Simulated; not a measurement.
# The cost of calculations on B64N64O

The system is a supercell of composition B64N64O with a charge of −1 per cell. A run at the HSE06 level (129 atoms, 1×1×1 shifted k mesh) finished in 52 s, on one NVIDIA GB300 GPU and 8 threads of an Arm Neoverse V2. Every run below took under a minute.

Cell: 129 atoms, edges of 10.199 Å, angles of 60°, 5.81 Å³ per atom. Single point with forces, populations and analysis of states, run with an electronic-structure code. Settings: plane waves to 420 eV with PAW; a 1×1×1 shifted k mesh; spin-polarised; symmetry off. HSE06 took 52 s on one NVIDIA GB300 GPU and 8 threads of an Arm Neoverse V2. Result: gap 0.41 eV, largest force 0.389 eV/Å, net moment 1.00 μB.

At one k point in this cell, the results of HSE06 may be off.

Starting cell: 129 atoms, edges of 10.199 Å, angles of 60°, 5.81 Å³ per atom. Its atoms' positions may differ from those above. Relaxation of the atoms, computed with an electronic-structure code. Further output: populations. Settings: plane waves to 420 eV with PAW; a 1×1×1 shifted k mesh; spin-polarised; symmetry off. PBEsol took 46 s on one NVIDIA GB300 GPU and 8 threads of an Arm Neoverse V2. Result: gap 0.10 eV, net moment 0.98 μB.

The HSE06 run was launched with `dft run in.yaml --threads 8 --pin off --max-ram 118750MiB --runs-dir r --events-out ev --progress --plain --backend cuda --devices 0,`.

Each time is the wall time of a single run on a shared host, where other jobs can slow it. Other jobs may have used the GPU too. The program was a development build of December 2026, and later builds may differ in speed. With spin, its times can include a search for a lower state. Gaps lie between the cell's highest filled and lowest empty level on the k mesh. The 1×1×1 mesh is coarse, and a denser one would cost more. Results belong to these settings; their convergence is not shown here.
